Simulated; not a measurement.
The cost of calculations on C2V2

C2V2 has 4 atoms, and is taken here as neutral and with spin multiplicity 5, which need not be its ground state. A run at the RPA@PBE/def2-TZVP level (152 basis functions) finished in 17 s, on 4 threads of an Arm Neoverse V1, building on an earlier run. Every run below took under a minute.

Neighbour distances: V–V 3.63 Å, V–C 1.81 to 2.08 Å, C–C 1.39 Å. Single points, computed with an electronic-structure code. Settings: unrestricted; no search from other starts. Each one ran with 4 threads of an Arm Neoverse V1.

Method      Basis                      Energy (hartree)  Correlation energy (hartree)  Wall time  Notes
PBE-D4      def2-TZVP (152 functions)  −1963.51581       –                             8.5 s      started from an earlier run
revPBE-D4   def2-TZVP (152 functions)  −1963.85621       –                             18 s       started from an earlier run
r²SCAN-D4   def2-TZVP (152 functions)  −1963.94321       –                             20 s       started from an earlier run
HF          6-31G (72 functions)       −1961.09718       –                             3.3 s
HSE06-D4    def2-TZVP (152 functions)  −1963.48778       –                             23 s       started from an earlier run
PBE0-D4     def2-TZVP (152 functions)  −1963.50681       –                             25 s       started from an earlier run
r²SCAN0-D4  def2-TZVP (152 functions)  −1963.84499       –                             31 s       started from an earlier run
B2PLYP      def2-TZVP (152 functions)  −1963.56508       –                             45 s       12 frozen orbitals; started from an earlier run
RPA@PBE     def2-TZVP (152 functions)  −1962.80095       −1.74043                      17 s       12 frozen orbitals; started from an earlier run

No ratio to PBE-D4/def2-TZVP is drawn for the higher levels, because of a start from an earlier run. ⟨S²⟩ of the unrestricted determinant reaches 7.50, against 6.00 for a pure spin state.

The RPA@PBE/def2-TZVP run was launched with:
    dft run in.yaml --threads 4 --pin off --events-out ev --progress --plain --max-ram 3916MiB

Times are wall-clock times, each measured once on a host shared with other jobs, which makes it rough. The program was a development build of December 2026, and later builds may differ in speed. Results belong to these settings; their convergence is not shown here.
